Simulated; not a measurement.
# The cost of calculations on CH6ClGeN

CH6ClGeN has 10 atoms, and is taken here with a charge of +1 and with spin multiplicity 2. A run at the CCSD(T)/def2-SVP level (108 basis functions) took 5.1 min, on 1 thread of an Arm Neoverse V1. Every run below took under ten minutes.

Neighbour distances include: Ge–Cl 2.18 Å, Ge–N 1.81 Å, C–N 1.45 Å, Ge–H 1.53 Å. Single points, run with an electronic-structure code. Settings: unrestricted. Each one ran with 1 thread of an Arm Neoverse V1.
- PBE (def2-SVP, 108 functions): 22 s; energy −2632.26897 hartree
- SVWN5 (def2-SVP, 108 functions): 20 s; energy −2627.41733 hartree
- HF (def2-SVP, 108 functions): 12 s; energy −2629.94400 hartree
- B3LYP (6-31G*, 96 functions): 31 s; energy −2633.13522 hartree
- MP2 (def2-SVP, 108 functions; 16 frozen orbitals): 39 s; energy −2630.58131 hartree, correlation energy −0.63731 hartree
- CCSD(T) (def2-SVP, 108 functions; 16 frozen orbitals): 5.1 min; energy −2630.64865 hartree, correlation energy −0.70465 hartree

No ratio to PBE/def2-SVP is drawn for B3LYP/6-31G*, MP2/def2-SVP or CCSD(T)/def2-SVP, because of different settings or searches for a lower state. MP2/def2-SVP gives 90 % of the correlation energy of CCSD(T)/def2-SVP.

The CCSD(T)/def2-SVP run was launched with `dft run molecule.yaml --threads 1 --pin off --max-ram 2610MiB --events-out events.jsonl --progress --plain --runs-dir runs`.

Times are wall-clock times, each measured once on a shared host, where other jobs can slow it. The times of the program are those of a development build of December 2026. Unless noted, its times include a search for a lower state from other starts. The results hold for the settings shown, and need not be converged.
